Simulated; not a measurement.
# What PBE and CCSD(T) cost for C3H4Si

C3H4Si has 8 atoms, and is taken here as neutral and with spin multiplicity 1. A run at the CCSD(T)/def2-TZVPP level (191 basis functions) finished in 53 s, on 2 threads of an Arm Neoverse V1. Every run below took under a minute.

Neighbour distances: Si–C 1.63 Å, C–C 1.20 Å, Si–H 1.48 Å, C–H 1.07 to 1.08 Å. No bond of normal length joins CH2Si and C2H2, which come within 3.11 Å. Single points, run with an electronic-structure code. Settings: def2-TZVPP (191 functions). Hardware for each run: 2 threads of an Arm Neoverse V1.
- PBE-D4: 1.9 s; energy −405.73007 hartree
- r²SCAN-D4: 4.0 s; energy −405.92644 hartree
- B3LYP-D4: 2.3 s; energy −406.06626 hartree
- PBE0-D4: 2.6 s; energy −405.75381 hartree, HOMO–LUMO gap 3.85 eV
- ωB97M-V: 9.0 s; energy −405.95156 hartree
- CCSD(T) (8 frozen orbitals): 53 s; energy −405.33102 hartree, correlation energy −0.66448 hartree

At the same numerical settings on the same kind of machine, r²SCAN-D4 took about 2.2 times as long as PBE-D4, ωB97M-V about 4.9 times and CCSD(T) about 29 times.

The CCSD(T) run was launched with `dft run in.yaml --threads 2 --pin off --events-out ev --progress --plain --max-ram 4352MiB`.

Times are wall-clock times, each measured once on a host shared with other jobs, which makes it rough. The times of the program are those of a development build of December 2026. Unless noted, its times include a search for a lower state from other starts. The results hold for the settings shown, and need not be converged.
